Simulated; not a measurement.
# C25H28O3S: results and run times by method

C25H28O3S (SMILES CCCCOc1ccc([S+]2CCCC2)c2ccccc12.O=C([O-])c1ccccc1) has 57 atoms, and is taken here as neutral and with spin multiplicity 3, which need not be its ground state. A run at the PBE0-D4/def2-SVP level (550 basis functions) needed 22 s, on one NVIDIA H100 GPU and 2 threads of an AMD EPYC 7R13 (Zen 3).

Neighbour distances: C–S 1.80 to 1.94 Å, C–O 1.25 to 1.43 Å, C–C 1.38 to 1.53 Å, C–H 1.10 to 1.12 Å. No bond of normal length joins C18H23OS and C7H5O2, which come within 2.28 Å. Single points, computed with an electronic-structure code. Settings: def2-SVP (550 functions); unrestricted; no search from other starts; density fitting. Each one ran with one NVIDIA H100 GPU and 2 threads of an AMD EPYC 7R13 (Zen 3).

| Method | Energy (hartree) | Wall time | Notes |
| --- | --- | --- | --- |
| PBE-D4 | −1590.69762 | 11 s | started from an earlier run |
| PBE0-D4 | −1590.81867 | 22 s |  |

No cost ratio is given, since the runs differ in settings.

The PBE0-D4 run was launched with `dft run in.yaml --threads 2 --pin off --events-out ev --progress --plain --max-ram 32768MiB --backend cuda --devices 0, --max-vram 18GiB`.

Each time is the wall time of a single run on a host shared with other jobs, which makes it rough. Other jobs may have used the GPU too. The program was a development build of December 2026, and later builds may differ in speed. The results hold for the settings shown, and need not be converged.
